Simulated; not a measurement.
# The cost of calculations on In26P27H

The system is a supercell of composition In26P27H with a charge of −2 per cell. A run at the HSE06 level (54 atoms, 1×1×1 shifted k mesh) took 49 s, on one NVIDIA H100 GPU and 2 threads of an AMD EPYC 7R13 (Zen 3), building on an earlier run. Every run below took under a minute.

Cell: 54 atoms, edges of 12.532 Å, angles of 60°, 25.77 Å³ per atom. Single points with forces, computed with an electronic-structure code. Settings: no spin polarisation. Each one ran with one NVIDIA H100 GPU and 2 threads of an AMD EPYC 7R13 (Zen 3).

| Method | Basis | k mesh | Gap (eV) | Largest force (eV/Å) | Wall time | Notes |
| --- | --- | --- | --- | --- | --- | --- |
| PBE | PAW, 420 eV | 2×2×2 shifted | 1.12 | 0.018 | 33 s | started from an earlier run; also populations and analysis of states |
| r²SCAN | PAW, 500 eV | 2×2×2 shifted | 1.45 | 0.248 | 23 s |  |
| HSE06 | PAW, 420 eV | 1×1×1 shifted | – | 0.567 | 49 s | started from an earlier run; also populations and analysis of states |

No ratio to PBE is drawn for r²SCAN or HSE06, since the runs differ in settings. At one k point in this cell, the results of HSE06 may be off.

Times are wall-clock times, each measured once on a shared host, where other jobs can slow it. Other jobs may have used the GPU too. The times of the program are those of a development build of December 2026. Gaps lie between the cell's highest filled and lowest empty level on the k mesh. Results belong to these settings; their convergence is not shown here.
